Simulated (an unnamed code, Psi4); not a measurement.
GeNH5 at 9 levels of theory: results, times and hardware

GeNH5 has 7 atoms, and is taken here with a charge of +1 and with spin multiplicity 2. A run at the CCSD(T)/def2-TZVPP level (149 basis functions) needed 85 s in the unnamed code, on 2 threads of an Intel Xeon at 2.5 GHz, building on an earlier run.

Neighbour distances: Ge–N 1.85 Å, Ge–H 1.53 to 1.55 Å, N–H 1.01 Å. Single points, run with the unnamed code. Settings: unrestricted; no search from other starts; started from an earlier run. Hardware for each run: 2 threads of an Intel Xeon at 2.5 GHz.

Method     Basis                       Energy (hartree)  Correlation energy (hartree)  Wall time  Notes
PBE-D4     def2-TZVP (109 functions)   −2134.03893       –                             2.3 s
B97M-V     def2-TZVP (109 functions)   −2134.02733       –                             8.0 s
r²SCAN-D4  def2-TZVP (109 functions)   −2134.38665       –                             5.5 s
BHLYP-D4   def2-TZVP (109 functions)   −2134.37574       –                             3.7 s
HSE06-D4   def2-TZVP (109 functions)   −2134.09411       –                             3.7 s
ωB97X-V    def2-TZVP (109 functions)   −2134.21129       –                             6.5 s
CCSD(T)    def2-TZVPP (149 functions)  −2132.91795       −0.47891                      85 s       10 frozen orbitals

No ratio to PBE-D4/def2-TZVP is drawn for the higher levels, because of different settings or a start from an earlier run.

Another geometry was used too. Neighbour distances: Ge–N 1.81 Å, Ge–H 1.49 to 1.51 Å, N–H 1.01 Å. Single points, run with Psi4 1.11. Settings: def2-TZVP (109 functions); unrestricted. Hardware for each run: 1 thread of an AMD EPYC 9B45 (Zen 5).

Method      Energy (hartree)  Correlation energy (hartree)  Notes
ωB97X-V     −2134.21315       –
DSD-PBEP86  −2133.50289       –                             10 frozen orbitals; density fitting for correlation
MP3         −2132.87587       −0.43772                      10 frozen orbitals

No ratio to ωB97X-V is drawn for DSD-PBEP86 or MP3, since the runs differ in settings.

The CCSD(T)/def2-TZVPP run was launched with:
    dft run in.yaml --threads 2 --pin off --events-out ev --progress --plain --max-ram 4352MiB

Each time is the wall time of a single run on a host shared with other jobs, which makes it rough. The unnamed code was a development build of December 2026, and later builds may differ in speed. The results hold for the settings shown, and need not be converged.
